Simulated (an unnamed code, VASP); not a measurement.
# The cost of calculations on Ge9

The system is a slab of composition Ge9. A relaxation of the atoms at the r²SCAN level (9 atoms, 9×9×1 k mesh) finished in 3.4 min in the unnamed code, on 2 threads of an Intel Xeon Platinum 8488C (Sapphire Rapids).

Starting cell: 9 atoms, edges of 4.013, 4.013 and 26.350 Å, angles of 90°. Relaxation of the atoms, computed with the unnamed code. Further output: fields on a grid. Settings: plane waves to 500 eV with PAW; a 9×9×1 k mesh; no spin polarisation. r²SCAN took 3.4 min on 2 threads of an Intel Xeon Platinum 8488C (Sapphire Rapids). Result: no gap.

Another structure of this composition: 9 atoms, edges of 4.013, 5.676 and 25.020 Å, angles of 90°. Single point with forces and stress, run with VASP 6.6.1. Settings: plane waves to 520 eV with PAW (Ge_d); a 7×5×1 k mesh; no spin polarisation; PBEsol. Result: no gap, largest force 0.165 eV/Å.

The r²SCAN run was launched with `dft run input.yaml --threads 2 --pin off --max-ram 5120MiB --backend cpu --events-out ev --progress --plain --runs-dir out`.

Each time is the wall time of a single run on a shared host, where other jobs can slow it. The unnamed code was a development build of December 2026, and later builds may differ in speed. The results hold for the settings shown, and need not be converged.
